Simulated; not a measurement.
# What PBE and PBE0 cost for CH4BOSi

CH4BOSi has 8 atoms, and is taken here with a charge of +1 and with spin multiplicity 1. A geometry optimisation at the PBE0-D4/def2-TZVP level (154 basis functions) finished in 2.4 min, on 2 threads of an Arm Neoverse V2. Every run below took under five minutes.

Neighbour distances at the start include: Si–O 1.74 Å, Si–C 1.77 Å, C–O 1.57 Å, B–O 1.33 Å. Geometry optimisation, run with an electronic-structure code. Settings: def2-TZVP (154 functions). PBE0-D4 took 2.4 min on 2 threads of an Arm Neoverse V2. Result: energy −429.53299 hartree.

Neighbour distances at the start include: Si–O 1.79 Å, Si–C 1.88 Å, C–O 1.50 Å, B–O 1.41 Å. Geometry optimisation, run with an electronic-structure code. Settings: def2-SVP (80 functions). PBE-D4 took 25 s on 2 threads of an Arm Neoverse V2. Result: energy −429.18518 hartree.

The PBE0-D4/def2-TZVP run was launched with `dft run in.yaml --threads 2 --pin off --events-out ev --progress --plain --max-ram 4352MiB`.

Times are wall-clock times, each measured once on a host shared with other jobs, which makes it rough. The program was a development build of December 2026, and later builds may differ in speed. Unless noted, its times include a search for a lower state from other starts. The results hold for the settings shown, and need not be converged.
